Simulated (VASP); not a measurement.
# Timings for HfF: PBE and r²SCAN

The system is a periodic cell of composition HfF. A run at the r²SCAN level (2 atoms, 3×3×2 shifted k mesh) took 29 s in VASP, with 1 MPI rank on an AMD EPYC 7R13 (Zen 3). Every run below took under a minute.

Cell: 2 atoms, edges of 2.877, 2.911 and 4.770 Å, angles of 90.2°, 86° and 120.2°, 17.21 Å³ per atom. Single points with forces and stress, run with VASP 6.6.1. Settings: a 3×3×2 shifted k mesh; no spin polarisation. Hardware for each run: 1 MPI rank on an AMD EPYC 7R13 (Zen 3).

| Method | Basis | Gap (eV) | Pressure (GPa) | Largest force (eV/Å) | Wall time | Notes |
| --- | --- | --- | --- | --- | --- | --- |
| PBE | PAW (F, Hf_pv), 600 eV | none | −4.2 | 0.194 | 11 s |  |
| r²SCAN | PAW (F, Hf_pv), 520 eV | none | −6.2 | 0.247 | 29 s | also fields on a grid |

No cost ratio is given, since the runs differ in settings. The time of r²SCAN includes a first step with PBE, which took 5.2 s. A busy host probably lengthened the run of r²SCAN.

Each step of the r²SCAN run was launched with `mpirun -np 1 vasp_std > vasp.out`.

Each time is the wall time of a single run on a shared host, where other jobs can slow it. The 3×3×2 mesh is coarse, and a denser one would cost more. Results belong to these settings; their convergence is not shown here.
